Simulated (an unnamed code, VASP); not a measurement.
# How long does r²SCAN take for Si2As?

The system is a crystal of composition Si2As. A relaxation of the atoms at the r²SCAN level (6 atoms, 7×7×7 k mesh) finished in 51 min in VASP, with 1 MPI rank on an Intel Xeon (Emerald Rapids).

Starting cell: 6 atoms, space group I4/mmm, edges of 4.169, 4.169 and 7.646 Å, angles of 74.2°, 74.2° and 90°, 20.44 Å³ per atom. Relaxation of the atoms, computed with VASP 6.6.1. Settings: plane waves to 520 eV with PAW (As, Si); a 7×7×7 k mesh; no spin polarisation. r²SCAN took 51 min with 1 MPI rank on an Intel Xeon (Emerald Rapids). Result: no gap.

The time of r²SCAN includes a first step with PBE, which took 35 s.

Starting cell: 6 atoms, space group I4/mmm, edges of 8.068 Å, angles of 152.2°, 152.2° and 39.8°, 19.05 Å³ per atom. Relaxation of cell and atoms, run with the unnamed code. Settings: plane waves to 420 eV with PAW; a 6×6×6 k mesh; no spin polarisation; PBE. Result: relaxed volume 16.64 Å³/atom, no gap.

Each step of the r²SCAN run was launched with `mpirun -np 1 vasp_std > vasp.out`.

Each time is the wall time of a single run on a shared host, where other jobs can slow it. The unnamed code was a development build of December 2026. Results belong to these settings; their convergence is not shown here.
